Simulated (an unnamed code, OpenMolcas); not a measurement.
# Timings for C4H4Si: PBE, CCSD(T) and more

C4H4Si (SMILES C#C[SiH2]C#C) has 9 atoms, and is taken here as neutral and with spin multiplicity 3, which need not be its ground state. A run at the CCSD(T)/cc-pVDZ level (94 basis functions) needed 56 s in the unnamed code, on 1 thread of an AMD EPYC 9R45 (Zen 5).

Neighbour distances: Si–C 1.82 Å, C–C 1.21 Å, Si–H 1.48 Å, C–H 1.07 Å. Single points, computed with the unnamed code. Settings: cc-pVDZ (94 functions); unrestricted. Hardware for each run: 1 thread of an AMD EPYC 9R45 (Zen 5).

| Method | Energy (hartree) | Correlation energy (hartree) | Wall time | Notes |
| --- | --- | --- | --- | --- |
| BLYP | −443.93131 | – | 62 s |  |
| PBE | −443.63880 | – | 73 s |  |
| r²SCAN | −443.88320 | – | 82 s |  |
| HF | −442.46407 | – | 14 s |  |
| B3LYP | −444.02211 | – | 18 s |  |
| PBE0 | −443.68474 | – | 15 s |  |
| ωB97M-V | −443.90825 | – | 2.1 min |  |
| B2PLYP | −443.70138 | – | 26 s | 9 frozen orbitals |
| MP2 | −442.99993 | −0.53586 | 15 s | 9 frozen orbitals |
| RPA@PBE | −443.33596 | −0.93404 | 86 s | 9 frozen orbitals |
| CCSD(T) | −443.08197 | −0.61789 | 56 s | 9 frozen orbitals |

No ratio to PBE is drawn for the higher levels, because of different settings or searches for a lower state. MP2 gives 87 % of the correlation energy of CCSD(T).

The geometry is the same as above. Single points, run with OpenMolcas 26.06. Settings: cc-pVDZ (94 functions); unrestricted. Each run used 1 thread of an AMD EPYC 9R45 (Zen 5).

| Method | Energy (hartree) | Dipole (D) |
| --- | --- | --- |
| PBE | −443.63878 | 1.14 |
| r²SCAN | −443.88213 | 1.15 |
| HF | −442.35661 | 0.88 |
| B3LYP | −444.00212 | 1.28 |

The CCSD(T) run was launched with `dft run job.yaml --threads 1 --pin off --max-ram 3480MiB --events-out events.jsonl --progress --plain --runs-dir runs`.

Each time is the wall time of a single run on a shared host, where other jobs can slow it. The unnamed code was a development build of December 2026, and later builds may differ in speed. Unless noted, its times include a search for a lower state from other starts. Results belong to these settings; their convergence is not shown here.
